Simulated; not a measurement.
# What PBE and HSE06 cost for TiSi8O16

The system is a supercell of composition TiSi8O16. A run at the HSE06 level (25 atoms, 1×1×1 shifted k mesh) needed 12 s, on 8 threads of an Intel Xeon Platinum 8259CL (Cascade Lake), building on an earlier run. Every run below took under five minutes.

Cell: 25 atoms, edges of 8.726, 8.726 and 7.186 Å, angles of 65.7°, 65.7° and 48.6°, 14.65 Å³ per atom. Single points with forces, run with an electronic-structure code. Settings: a 1×1×1 shifted k mesh; no spin polarisation. Hardware for each run: 8 threads of an Intel Xeon Platinum 8259CL (Cascade Lake).
- PBE (plane waves to 550 eV with PAW (an earlier set)): 3.0 s; gap 1.66 eV, largest force 0.016 eV/Å
- r²SCAN (plane waves to 500 eV with PAW (an earlier set)): 3.7 s; gap 2.00 eV, largest force 0.477 eV/Å
- HSE06 (plane waves to 420 eV with PAW (an earlier set); started from an earlier run; also populations and analysis of states): 12 s; gap 3.13 eV, largest force 0.645 eV/Å

No ratio to PBE is drawn for r²SCAN or HSE06, since the runs differ in settings.

Another structure of this composition, at the start: 25 atoms, edges of 5.908, 5.908 and 5.331 Å, angles of 90°, 7.44 Å³ per atom. Relaxation of the atoms, run with an electronic-structure code. Settings: plane waves to 500 eV with PAW (an earlier set); a 2×2×2 k mesh; no spin polarisation. r²SCAN-D3(BJ) took 3.0 min on 2 threads of an Arm Neoverse V2. Result: gap 0.93 eV.

The HSE06 run was launched with `dft run input.yaml --threads 8 --pin off --max-ram 18841MiB --backend cpu --events-out ev --progress --plain --runs-dir out`.

Times are wall-clock times, each measured once on a host shared with other jobs, which makes it rough. The times of the program are those of a development build of December 2026. Gaps lie between the cell's highest filled and lowest empty level on the k mesh. The 1×1×1 mesh is coarse, and a denser one would cost more. The results hold for the settings shown, and need not be converged.
